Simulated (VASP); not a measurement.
# The cost of calculations on Cd4S4

The system is a slab of composition Cd4S4. A run at the r²SCAN level (8 atoms, 5×5×1 k mesh) finished in 12 min in VASP, with 1 MPI rank on an Intel Xeon Platinum 8481C (Sapphire Rapids).

Starting cell: 8 atoms, edges of 4.150, 4.150 and 28.632 Å, angles of 90°, 90° and 120°. Relaxation of the atoms, run with VASP 6.6.1. Settings: plane waves to 450 eV with PAW (Cd, S); a 6×6×1 k mesh; no spin polarisation. PBE took 29 min with 1 MPI rank on an Intel Xeon. Result: no gap.

Another structure of this composition: 8 atoms, edges of 4.150, 4.150 and 24.632 Å, angles of 90°, 90° and 120°. Single point with forces and stress, run with VASP 6.6.1. Settings: plane waves to 440 eV with PAW (Cd, S); a 5×5×1 k mesh; no spin polarisation. r²SCAN took 12 min with 1 MPI rank on an Intel Xeon Platinum 8481C (Sapphire Rapids). Result: no gap, largest force 0.368 eV/Å.

The time of r²SCAN includes a first step with PBE, which took 4.6 min.

Each step of the r²SCAN run was launched with `mpirun -np 1 vasp_std > vasp.out`.

Each time is the wall time of a single run on a host shared with other jobs, which makes it rough. The results hold for the settings shown, and need not be converged.
